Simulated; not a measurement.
# What HF and r²SCAN cost for C2H5FO3S

C2H5FO3S (SMILES COS(=O)(=O)CF) has 12 atoms, and is taken here as neutral and with spin multiplicity 1. A run at the r²SCAN-D4/def2-SVP level (127 basis functions) needed 2.8 s, on 2 threads of an Arm Neoverse V1. Every run below took under ten seconds.

Neighbour distances include: S–O 1.42 to 1.59 Å, C–S 1.84 Å, C–F 1.35 Å, C–O 1.42 Å. Single points, run with an electronic-structure code. Each one ran with 2 threads of an Arm Neoverse V1.

| Method | Basis | Energy (hartree) | Wall time | Notes |
| --- | --- | --- | --- | --- |
| r²SCAN-D4 | def2-SVP (127 functions) | −802.17548 | 2.8 s | no search from other starts |
| HF | STO-3G (44 functions) | −790.01850 | 0.26 s |  |

No ratio is drawn from the two times, since the runs differ in settings.

The r²SCAN-D4/def2-SVP run was launched with `dft run input.yaml --threads 2 --pin off --max-ram 4350MiB --events-out events.jsonl --progress --plain --runs-dir runs`.

Times are wall-clock times, each measured once on a shared host, where other jobs can slow it. The program was a development build of December 2026, and later builds may differ in speed. Unless noted, its times include a search for a lower state from other starts. The results hold for the settings shown, and need not be converged.
